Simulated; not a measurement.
# How long does CCSD(T) take for AlBSiH5O?

AlBSiH5O has 9 atoms, and is taken here with a charge of +1 and with spin multiplicity 1. A run at the CCSD(T)/def2-TZVPP level (216 basis functions) finished in 59 s, on 2 threads of an Arm Neoverse V2. Every run below took under a minute.

Neighbour distances include: Al–Si 2.43 Å, Al–O 1.96 Å, B–Si 2.04 Å, B–O 1.42 Å. Single points, run with an electronic-structure code. Settings: def2-TZVPP (216 functions). Each one ran with 2 threads of an Arm Neoverse V2.

| Method | Energy (hartree) | Correlation energy (hartree) | HOMO–LUMO gap (eV) | Wall time | Notes |
| --- | --- | --- | --- | --- | --- |
| PBE-D4 | −634.41453 | – | – | 2.4 s |  |
| r²SCAN-D4 | −634.71449 | – | – | 5.5 s |  |
| B3LYP-D4 | −634.88646 | – | – | 3.4 s |  |
| PBE0-D4 | −634.47496 | – | 5.33 | 3.5 s |  |
| ωB97M-V | −634.74421 | – | – | 11 s |  |
| CCSD(T) | −633.74235 | −0.57676 | – | 59 s | 12 frozen orbitals |

At the same numerical settings on the same kind of machine, r²SCAN-D4 took about 2.3 times as long as PBE-D4, ωB97M-V about 4.7 times and CCSD(T) about 25 times.

The CCSD(T) run was launched with `dft run in.yaml --threads 2 --pin off --events-out ev --progress --plain --max-ram 4352MiB`.

Each time is the wall time of a single run on a host shared with other jobs, which makes it rough. The times of the program are those of a development build of December 2026. Unless noted, its times include a search for a lower state from other starts. The results hold for the settings shown, and need not be converged.
